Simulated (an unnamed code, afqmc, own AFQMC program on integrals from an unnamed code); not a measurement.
The cost of calculations on BeSe

BeSe has 2 atoms, and is taken here with a charge of −1 and with spin multiplicity 2. A run at the CCSDT(Q)/aug-cc-pVDZ level (59 basis functions) finished in 48 s in the unnamed code, on 1 thread of an Arm Neoverse V1.

Neighbour distances: Be–Se 2.17 Å. Single points, run with the unnamed code. Settings: unrestricted. Each run used 1 thread of an Arm Neoverse V1.

Method    Basis                       Energy (hartree)  Correlation energy (hartree)  Wall time  Notes
PBE       aug-cc-pVDZ (59 functions)  −2415.92344       –                             3.2 s
B97M-V    aug-cc-pVDZ (59 functions)  −2415.88700       –                             16 s
r²SCAN    aug-cc-pVDZ (59 functions)  −2416.29543       –                             4.2 s
HF        aug-cc-pVDZ (59 functions)  −2414.49462       –                             1.5 s
B3LYP     aug-cc-pVDZ (59 functions)  −2416.35745       –                             2.4 s
PBE0      aug-cc-pVDZ (59 functions)  −2416.00399       –                             2.4 s
ωB97M-V   aug-cc-pVDZ (59 functions)  −2416.16656       –                             12 s
B2PLYP    aug-cc-pVDZ (59 functions)  −2415.87056       –                             3.0 s      15 frozen orbitals
RPA@PBE   aug-cc-pVDZ (59 functions)  −2414.74922       −0.27456                      4.7 s      15 frozen orbitals
CCSD(T)   aug-cc-pVDZ (59 functions)  −2414.67179       −0.17717                      7.0 s      15 frozen orbitals
CCSDT     def2-mTZVP (47 functions)   −2414.67603       −0.16551                      46 s       15 frozen orbitals; also forces
CCSDT(Q)  aug-cc-pVDZ (59 functions)  −2414.67372       −0.17910                      48 s       15 frozen orbitals

No ratio to PBE/aug-cc-pVDZ is drawn for the higher levels, because of different settings or searches for a lower state. The highest filled level lies above zero in at least one run, where the extra charge is then held only by the finite basis. CCSDT(Q)/aug-cc-pVDZ lies 1.93 millihartree below CCSD(T)/aug-cc-pVDZ.

Another geometry was used too. Neighbour distances: Be–Se 1.95 Å. Single point, run with afqmc (an in-house AFQMC program). Settings: aug-cc-pVDZ (59 functions); unrestricted; 9 correlated electrons; integrals made beforehand. AFQMC/CISD (phaseless, with the CISD trial state; statistical error 0.61 millihartree) result: energy −2414.68177 hartree.

The CCSDT(Q)/aug-cc-pVDZ run was launched with:
    dft run in.yaml --threads 1 --pin off --events-out ev --progress --plain --max-ram 2393MiB

Times are wall-clock times, each measured once on a shared host, where other jobs can slow it. The times of the unnamed code are those of a development build of December 2026. Unless noted, its times include a search for a lower state from other starts. The results hold for the settings shown, and need not be converged.
